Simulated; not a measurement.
# SiHClF at 6 levels of theory: results, times and hardware

SiHClF has 4 atoms, and is taken here with a charge of +1 and with spin multiplicity 1. A run at the CCSD(T)/def2-TZVPP level (129 basis functions) finished in 6.0 s, on 2 threads of an Arm Neoverse V2. Every run below took under ten seconds.

Neighbour distances: Si–Cl 2.50 Å, Si–F 1.56 Å, Cl–H 1.30 Å. Single points, run with an electronic-structure code. Settings: def2-TZVPP (129 functions). Each run used 2 threads of an Arm Neoverse V2.
- PBE-D4: 0.70 s; energy −849.51715 hartree
- r²SCAN-D4: 1.8 s; energy −849.83893 hartree
- B3LYP-D4: 1.1 s; energy −849.98318 hartree
- PBE0-D4: 0.95 s; energy −849.57299 hartree, HOMO–LUMO gap 6.45 eV
- ωB97M-V: 3.4 s; energy −849.88512 hartree
- CCSD(T) (11 frozen orbitals): 6.0 s; energy −848.86116 hartree, correlation energy −0.58035 hartree

At the same numerical settings on the same kind of machine, ωB97M-V took about 1.9 times as long as r²SCAN-D4, and CCSD(T) about 3.3 times. No ratio to r²SCAN-D4 is drawn for PBE0-D4, because of a very short run.

The CCSD(T) run was launched with `dft run in.yaml --threads 2 --pin off --events-out ev --progress --plain --max-ram 4352MiB`.

Times are wall-clock times, each measured once on a host shared with other jobs, which makes it rough. The program was a development build of December 2026, and later builds may differ in speed. Unless noted, its times include a search for a lower state from other starts. The results hold for the settings shown, and need not be converged.
